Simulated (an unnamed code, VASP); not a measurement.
# The cost of calculations on La3ScSb4

The system is a crystal of composition La3ScSb4. A relaxation of cell and atoms at the r²SCAN+rVV10 level (8 atoms, 4×4×6 k mesh) took 1.9 min in the unnamed code, on 4 threads of an Arm Neoverse V1.

Starting cell: 8 atoms, space group Cmmm, edges of 7.707, 7.707 and 4.475 Å, angles of 90°, 90° and 109.6°, 31.30 Å³ per atom. Relaxation of cell and atoms, computed with the unnamed code. Settings: plane waves to 500 eV with PAW; a 4×4×6 k mesh; no spin polarisation. r²SCAN+rVV10 took 1.9 min on 4 threads of an Arm Neoverse V1. Result: relaxed volume 32.40 Å³/atom, no gap.

The cell is the same as at the start above. Single point with forces and stress, computed with VASP 6.6.1. Settings: plane waves to 500 eV with PAW (La, Sb, Sc_sv); a 4×4×6 k mesh; no spin polarisation; PBEsol. Result: no gap, pressure 0.0 GPa, largest force 0.012 eV/Å.

The r²SCAN+rVV10 run was launched with `dft run input.yaml --threads 4 --pin off --max-ram 4608MiB --backend cpu --events-out ev --progress --plain --runs-dir out`.

Times are wall-clock times, each measured once on a shared host, where other jobs can slow it. The unnamed code was a development build of December 2026, and later builds may differ in speed. The results hold for the settings shown, and need not be converged.
